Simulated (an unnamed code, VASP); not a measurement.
# How long does r²SCAN take for La2InP3?

The system is a crystal of composition La2InP3. A relaxation of cell and atoms at the r²SCAN+rVV10 level (6 atoms, 8×8×8 k mesh) took 7.6 min in the unnamed code, on 2 threads of an Arm Neoverse V1.

Starting cell: 6 atoms, space group Imm2, edges of 9.002 Å, angles of 152.9°, 38.8° and 152.7°, 25.30 Å³ per atom. Relaxation of cell and atoms, computed with the unnamed code. Settings: plane waves to 500 eV with PAW; an 8×8×8 k mesh; no spin polarisation. r²SCAN+rVV10 took 7.6 min on 2 threads of an Arm Neoverse V1. Result: relaxed volume 26.22 Å³/atom, gap 0.13 eV.

The cell is the same as at the start above. Single point with forces and stress, computed with VASP 6.6.1. Settings: plane waves to 500 eV with PAW (In_d, La, P); a 6×6×6 k mesh; no spin polarisation; PBEsol. Result: no gap, pressure 0.0 GPa, largest force 0.010 eV/Å.

The r²SCAN+rVV10 run was launched with `dft run input.yaml --threads 2 --pin off --max-ram 2211MiB --backend cpu --events-out ev --progress --plain --runs-dir out`.

Each time is the wall time of a single run on a host shared with other jobs, which makes it rough. The times of the unnamed code are those of a development build of December 2026. Gaps are read on the k mesh, which can miss the band edges. The results hold for the settings shown, and need not be converged.
